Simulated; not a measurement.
# InSiSbH3: results and run times by method

InSiSbH3 (SMILES [SiH3][Sb-][In]) has 6 atoms, and is taken here with a charge of −1 and with spin multiplicity 1. A run at the CCSD(T)/def2-SVPD level (112 basis functions) took 17 s, on 2 threads of an Intel Xeon Platinum 8259CL (Cascade Lake). Every run below took under a minute.

Neighbour distances: In–Sb 2.78 Å, Si–Sb 2.53 Å, Si–H 1.51 to 1.53 Å. Single points, run with an electronic-structure code. Settings: core potential. Hardware for each run: 2 threads of an Intel Xeon Platinum 8259CL (Cascade Lake).

| Method | Basis | Energy (hartree) | Correlation energy (hartree) | HOMO–LUMO gap (eV) | Wall time | Notes |
| --- | --- | --- | --- | --- | --- | --- |
| PBE0 | def2-TZVPD (182 functions) | −721.67810 | – | 3.20 | 6.6 s | also forces |
| MP2 | def2-TZVPPD (211 functions) | −720.01000 | −0.77428 | – | 14 s | 13 frozen orbitals |
| CCSD(T) | def2-SVPD (112 functions) | −719.50017 | −0.37730 | – | 17 s | 13 frozen orbitals |

No ratio to PBE0/def2-TZVPD is drawn for MP2/def2-TZVPPD or CCSD(T)/def2-SVPD, since the runs differ in settings.

Another geometry was used too. Neighbour distances: In–Sb 2.75 Å, Si–Sb 2.44 Å, Si–H 1.42 Å. Single point, computed with an electronic-structure code. Settings: def2-SVPD (112 functions); no search from other starts; core potential. r²SCAN-D4 took 1.9 s on 2 threads of an Intel Xeon Platinum 8259CL (Cascade Lake). Result: energy −721.77724 hartree, HOMO–LUMO gap 2.06 eV.

The highest filled level lies above zero in at least one run, where the extra charge is then held only by the finite basis.

The CCSD(T)/def2-SVPD run was launched with `dft run input.yaml --threads 2 --pin off --max-ram 4350MiB --events-out events.jsonl --progress --plain --runs-dir runs`.

Times are wall-clock times, each measured once on a shared host, where other jobs can slow it. The program was a development build of December 2026, and later builds may differ in speed. Unless noted, its times include a search for a lower state from other starts. Results belong to these settings; their convergence is not shown here.
